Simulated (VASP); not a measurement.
# What PBE and r²SCAN cost for AcAg3

The system is a crystal of composition AcAg3. A run at the r²SCAN level (4 atoms, 8×8×8 k mesh) needed 7.8 min in VASP, with 1 MPI rank on an Intel Xeon Platinum 8488C (Sapphire Rapids). Every run below took under ten minutes.

Cell: 4 atoms, space group Pm-3m, edges of 4.695 Å, angles of 90°, 25.87 Å³ per atom. Single points, computed with VASP 6.6.1. Settings: an 8×8×8 k mesh; no spin polarisation.

| Method | Basis | Gap (eV) | Pressure (GPa) | Wall time | Hardware | Notes |
| --- | --- | --- | --- | --- | --- | --- |
| LDA | PAW (Ac, Ag), 500 eV | none | −5.8 | 57 s | 1 MPI rank, AMD EPYC (Zen 5) |  |
| PBE | PAW (Ac, Ag), 500 eV | none | 0.0 | 76 s | 1 MPI rank, AMD EPYC (Zen 5) |  |
| r²SCAN | PAW (Ac, Ag), 800 eV | none | −1.0 | 7.8 min | 1 MPI rank, Intel Xeon Platinum 8488C (Sapphire Rapids) | also fields on a grid |

No ratio to PBE is drawn for r²SCAN, since the runs differ in hardware and settings. The time of r²SCAN includes a first step with PBE, which took 99 s.

Each step of the r²SCAN run was launched with `mpirun -np 1 vasp_std > vasp.out`.

Each time is the wall time of a single run on a shared host, where other jobs can slow it. The results hold for the settings shown, and need not be converged.
